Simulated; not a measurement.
# How long does r²SCAN take for C2H5AlSn?

C2H5AlSn has 9 atoms, and is taken here as neutral and with spin multiplicity 1. A run at the r²SCAN-D4/def2-SVP level (97 basis functions) took 3.9 s, on 2 threads of an Intel Xeon at 2.5 GHz (Skylake/Cascade Lake).

Neighbour distances include: Al–Sn 2.91 Å, Al–C 1.95 Å, C–C 1.21 Å, Al–H 1.70 Å. No bond of normal length joins C2H4AlSn and H, which come within 2.13 Å. Single points, run with an electronic-structure code. Each run used 2 threads of an Intel Xeon at 2.5 GHz (Skylake/Cascade Lake).
- r²SCAN-D4 (def2-SVP, 97 functions; no search from other starts; core potential): 3.9 s; energy −535.64624 hartree, HOMO–LUMO gap 1.85 eV
- HF (STO-3G, 51 functions): 1.7 s; energy −6279.67779 hartree

No ratio is drawn from the two times, since the runs differ in settings.

The r²SCAN-D4/def2-SVP run was launched with `dft run input.yaml --threads 2 --pin off --max-ram 4350MiB --events-out events.jsonl --progress --plain --runs-dir runs`.

Each time is the wall time of a single run on a shared host, where other jobs can slow it. The program was a development build of December 2026, and later builds may differ in speed. Unless noted, its times include a search for a lower state from other starts. Results belong to these settings; their convergence is not shown here.
